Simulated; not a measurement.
What BLYP and CCSD(T) cost for C4H13NSn

C4H13NSn has 19 atoms, and is taken here as neutral and with spin multiplicity 1. A run at the CCSD(T)/def2-SVP level (161 basis functions) finished in 77 s, on 4 threads of an Arm Neoverse V1, building on an earlier run. Every run below took under five minutes.

Neighbour distances include: Sn–N 2.04 Å, C–N 1.45 Å, C–C 1.52 to 1.53 Å, Sn–H 1.71 to 1.72 Å. Single points, computed with an electronic-structure code. Settings: no search from other starts. Each one ran with 4 threads of an Arm Neoverse V1.

Method     Basis                      Energy (hartree)  Correlation energy (hartree)  HOMO–LUMO gap (eV)  Wall time  Notes
BLYP-D4    def2-TZVP (283 functions)  −429.19316        –                             3.83                4.3 s      core potential; started from an earlier run
revPBE-D4  def2-TZVP (283 functions)  −429.36415        –                             3.90                3.8 s      core potential; started from an earlier run
r²SCAN-D4  def2-TZVP (283 functions)  −429.29130        –                             4.44                8.0 s      core potential; started from an earlier run
HF         STO-3G (65 functions)      −6174.25036       –                             17.03               0.55 s
LC-ωPBE    def2-TZVP (283 functions)  −429.25534        –                             10.51               5.5 s      core potential; started from an earlier run
PBE0-D4    def2-TZVP (283 functions)  −429.09650        –                             5.92                6.0 s      core potential; started from an earlier run
MP2        def2-TZVP (283 functions)  −428.09856        −1.22296                      –                   7.5 s      9 frozen orbitals; core potential; started from an earlier run
RPA@PBE    def2-TZVP (283 functions)  −428.78002        −1.97856                      –                   14 s       9 frozen orbitals; core potential; started from an earlier run
CCSD(T)    def2-SVP (161 functions)   −427.62415        −0.98750                      –                   77 s       9 frozen orbitals; core potential; started from an earlier run

No ratio to BLYP-D4/def2-TZVP is drawn for the higher levels, because of different settings or a start from an earlier run.

The CCSD(T)/def2-SVP run was launched with:
    dft run in.yaml --threads 4 --pin off --events-out ev --progress --plain --max-ram 8704MiB

Times are wall-clock times, each measured once on a host shared with other jobs, which makes it rough. The times of the program are those of a development build of December 2026. Results belong to these settings; their convergence is not shown here.
